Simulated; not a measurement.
# CH4ClSi2: results and run times by method

CH4ClSi2 (SMILES C=[SiH][SiH]Cl) has 8 atoms, and is taken here as neutral and with spin multiplicity 2. A run at the r²SCAN-D4/def2-SVP level (88 basis functions) took 1.4 s, on 2 threads of an Intel Xeon 6975P-C (Granite Rapids). Every run below took under ten seconds.

Neighbour distances include: Si–Cl 2.05 Å, Si–Si 2.26 Å, Si–C 1.76 Å, Si–H 1.47 Å. Single points, run with an electronic-structure code. Settings: unrestricted. Hardware for each run: 2 threads of an Intel Xeon 6975P-C (Granite Rapids).
- r²SCAN-D4 (def2-SVP, 88 functions; no search from other starts): 1.4 s; energy −1079.18459 hartree
- HF (STO-3G, 36 functions): 0.26 s; energy −1065.46906 hartree

No ratio is drawn from the two times, since the runs differ in settings. ⟨S²⟩ of the unrestricted determinant reaches 1.38, against 0.75 for a pure spin state.

The r²SCAN-D4/def2-SVP run was launched with `dft run input.yaml --threads 2 --pin off --max-ram 4350MiB --events-out events.jsonl --progress --plain --runs-dir runs`.

Each time is the wall time of a single run on a host shared with other jobs, which makes it rough. The program was a development build of December 2026, and later builds may differ in speed. Unless noted, its times include a search for a lower state from other starts. The results hold for the settings shown, and need not be converged.
